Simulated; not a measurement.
# Timings for C3HNNa: HF and r²SCAN

C3HNNa (SMILES [N]=CC#[C][Na]) has 6 atoms, and is taken here as neutral and with spin multiplicity 2. A run at the r²SCAN-D4/def2-SVP level (76 basis functions) needed 2.6 s, on 2 threads of an Arm Neoverse V1.

Neighbour distances: Na–C 2.17 Å, C–N 1.22 Å, C–C 1.21 to 1.44 Å, C–H 1.10 Å. Single points, computed with an electronic-structure code. Settings: unrestricted. Each run used 2 threads of an Arm Neoverse V1.

| Method | Basis | Energy (hartree) | Wall time | Notes |
| --- | --- | --- | --- | --- |
| r²SCAN-D4 | def2-SVP (76 functions) | −331.50382 | 2.6 s | no search from other starts |
| HF | STO-3G (30 functions) | −326.25738 | 0.18 s |  |

No ratio is drawn from the two times, since the runs differ in settings. ⟨S²⟩ of the unrestricted determinant reaches 1.30, against 0.75 for a pure spin state.

The r²SCAN-D4/def2-SVP run was launched with `dft run input.yaml --threads 2 --pin off --max-ram 4350MiB --events-out events.jsonl --progress --plain --runs-dir runs`.

Each time is the wall time of a single run on a host shared with other jobs, which makes it rough. The times of the program are those of a development build of December 2026. Unless noted, its times include a search for a lower state from other starts. The results hold for the settings shown, and need not be converged.
